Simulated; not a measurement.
# Timings for CH3AlMgN: r²SCAN, CCSD(T) and more

CH3AlMgN (SMILES [Mg][N+]1=[CH][AlH2-]1) has 7 atoms, and is taken here as neutral and with spin multiplicity 2. A run at the CCSD(T)/def2-SVP level (79 basis functions) finished in 35 s, on 1 thread of an Arm Neoverse N1. Every run below took under a minute.

Neighbour distances include: Al–N 1.98 Å, Al–C 1.95 Å, Mg–N 1.99 Å, C–N 1.29 Å. Single points, run with an electronic-structure code. Settings: unrestricted. Hardware for each run: 1 thread of an Arm Neoverse N1.

| Method | Basis | Energy (hartree) | Correlation energy (hartree) | Wall time | Notes |
| --- | --- | --- | --- | --- | --- |
| MP2 | def2-TZVPP (178 functions) | −536.22591 | −0.61768 | 29 s | 8 frozen orbitals |
| CCSD(T) | def2-SVP (79 functions) | −535.76648 | −0.42061 | 35 s | 8 frozen orbitals |

No ratio is drawn from the two times, since the runs differ in settings.

Another geometry was used too. Neighbour distances include: Al–N 1.92 Å, Al–C 1.99 Å, Mg–N 2.03 Å, C–N 1.29 Å. Single point, computed with an electronic-structure code. Settings: def2-SVP (79 functions); unrestricted; no search from other starts. r²SCAN-D4 took 9.3 s on 1 thread of an Arm Neoverse N1. Result: energy −536.79225 hartree.

The CCSD(T)/def2-SVP run was launched with `dft run input.yaml --threads 1 --pin off --max-ram 2610MiB --events-out events.jsonl --progress --plain --runs-dir runs`.

Each time is the wall time of a single run on a shared host, where other jobs can slow it. The program was a development build of December 2026, and later builds may differ in speed. Unless noted, its times include a search for a lower state from other starts. The results hold for the settings shown, and need not be converged.
